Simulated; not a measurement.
# How long does HSE06 take for WSi48C47?

The system is a supercell of composition WSi48C47. A run at the HSE06 level (96 atoms, 1×1×1 shifted k mesh) finished in 51 s, on one NVIDIA H100 GPU and 2 threads of an AMD EPYC 7R13 (Zen 3). Every run below took under a minute.

Cell: 96 atoms, edges of 9.234, 10.663 and 10.076 Å, angles of 90°, 10.33 Å³ per atom. Single point with forces, populations and analysis of states, computed with an electronic-structure code. Settings: plane waves to 420 eV with PAW; a 1×1×1 shifted k mesh; no spin polarisation; symmetry off. HSE06 took 51 s on one NVIDIA H100 GPU and 2 threads of an AMD EPYC 7R13 (Zen 3). Result: largest force 0.366 eV/Å.

At one k point in this cell, the results of HSE06 may be off.

Starting cell: 96 atoms, edges of 9.234, 10.663 and 10.076 Å, angles of 90°, 10.33 Å³ per atom. Its atoms' positions may differ from those above. Relaxation of the atoms, computed with an electronic-structure code. Further output: populations. Settings: plane waves to 420 eV with PAW; a 1×1×1 shifted k mesh; no spin polarisation; symmetry off. PBEsol took 38 s on one NVIDIA H100 GPU and 2 threads of an AMD EPYC 7R13 (Zen 3). Result: gap 0.56 eV.

The HSE06 run was launched with `dft run in.yaml --threads 2 --pin off --max-ram 20900MiB --runs-dir r --events-out ev --progress --plain --backend cuda --devices 0, --max-vram 18GiB`.

Times are wall-clock times, each measured once on a shared host, where other jobs can slow it. Other jobs may have used the GPU too. The times of the program are those of a development build of December 2026. Gaps lie between the cell's highest filled and lowest empty level on the k mesh. The results hold for the settings shown, and need not be converged.
